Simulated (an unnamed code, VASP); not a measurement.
# What HSE06 cost for Zr5Si9O12

The system is an interface cell of composition Zr5Si9O12. A run at the HSE06 level (26 atoms, 6×6×1 k mesh) needed 37 s in the unnamed code, on one NVIDIA H100 GPU and 4 threads of an AMD EPYC 7R13 (Zen 3).

Cell: 26 atoms, edges of 3.868, 3.868 and 26.086 Å, angles of 90°. Single points, computed with the unnamed code. Settings: no spin polarisation. Hardware for each run: one NVIDIA H100 GPU and 4 threads of an AMD EPYC 7R13 (Zen 3).
- r²SCAN (plane waves to 500 eV with PAW (an earlier set); 8×8×1 mesh; also forces): 3.8 s; gap 0.74 eV, largest force 0.144 eV/Å
- HSE06 (plane waves to 420 eV with PAW (an earlier set); 6×6×1 mesh): 37 s; gap 1.13 eV

No cost ratio is given, since the runs differ in settings.

The cell is the same as above. Single points with forces and stress, run with VASP 6.6.1. Settings: an 8×8×1 k mesh; no spin polarisation.
- PBE (plane waves to 520 eV with PAW (O, Si, Zr_sv)): gap 0.45 eV, largest force 0.029 eV/Å
- r²SCAN (plane waves to 580 eV with PAW (O, Si, Zr_sv)): gap 0.72 eV, largest force 0.121 eV/Å

r²SCAN includes a first step with PBE.

Each step of the r²SCAN (VASP) run was launched with `mpirun -np 1 vasp_std > vasp.out`.

Times are wall-clock times, each measured once on a shared host, where other jobs can slow it. Other jobs may have used the GPU too. The unnamed code was a development build of December 2026, and later builds may differ in speed. Gaps lie between the cell's highest filled and lowest empty level on the k mesh. Results belong to these settings; their convergence is not shown here.
